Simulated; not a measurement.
# NbAgN2: results and run times by method

The system is a crystal of composition NbAgN2. A relaxation of cell and atoms at the r²SCAN+rVV10 level (8 atoms, 8×8×8 k mesh) finished in 96 s, on 4 threads of an Arm Neoverse V1. Every run below took under five minutes.

Starting cell: 8 atoms, space group I4_1/amd, edges of 6.175 Å, angles of 140.3°, 140.3° and 57.4°, 11.91 Å³ per atom. Relaxation of cell and atoms, computed with an electronic-structure code. Settings: plane waves to 500 eV with PAW; an 8×8×8 k mesh; no spin polarisation. r²SCAN+rVV10 took 96 s on 4 threads of an Arm Neoverse V1. Result: relaxed volume 12.01 Å³/atom, gap 0.32 eV.

Starting cell: 8 atoms, space group P1, edges of 6.198, 6.096 and 6.054 Å, angles of 139.8°, 140.1° and 58.3°, 11.71 Å³ per atom. Relaxation of cell and atoms, run with an electronic-structure code. Further output: fields on a grid. Settings: plane waves to 420 eV with PAW; a 6×6×6 k mesh; no spin polarisation. PBEsol took 4.4 min on 4 threads of an Arm Neoverse V1. Result: relaxed volume 12.18 Å³/atom, gap 0.96 eV.

The r²SCAN+rVV10 run was launched with `dft run input.yaml --threads 4 --pin off --max-ram 4608MiB --backend cpu --events-out ev --progress --plain --runs-dir out`.

Each time is the wall time of a single run on a shared host, where other jobs can slow it. The times of the program are those of a development build of December 2026. Gaps are read on the k mesh, which can miss the band edges. The results hold for the settings shown, and need not be converged.
